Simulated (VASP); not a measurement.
# The cost of calculations on CdSb2O4

The system is a crystal of composition CdSb2O4. A run at the r²SCAN level (7 atoms, 6×6×8 k mesh) needed 6.5 min in VASP, with 1 MPI rank on an Intel Xeon. Every run below took under ten minutes.

Cell: 7 atoms, space group P6mm, edges of 5.772, 5.772 and 4.126 Å, angles of 90°, 90° and 120°, 17.00 Å³ per atom. Single points with forces, stress and fields on a grid, run with VASP 6.6.1. Settings: a 6×6×8 k mesh; no spin polarisation.

| Method | Basis | Gap (eV) | Pressure (GPa) | Largest force (eV/Å) | Wall time | Hardware |
| --- | --- | --- | --- | --- | --- | --- |
| PBE | PAW (Cd, O, Sb), 600 eV | 2.21 | 0.1 | 0.061 | 2.4 min | 1 MPI rank, Intel Xeon (Emerald Rapids) |
| r²SCAN | PAW (Cd, O, Sb), 660 eV | 2.54 | −3.9 | 0.626 | 6.5 min | 1 MPI rank, Intel Xeon |

No ratio is drawn from the two times, since the runs differ in hardware and settings. The time of r²SCAN includes a first step with PBE, which took 2.0 min.

Each step of the r²SCAN run was launched with `mpirun -np 1 vasp_std > vasp.out`.

Each time is the wall time of a single run on a host shared with other jobs, which makes it rough. Gaps are read on the k mesh, which can miss the band edges. Results belong to these settings; their convergence is not shown here.
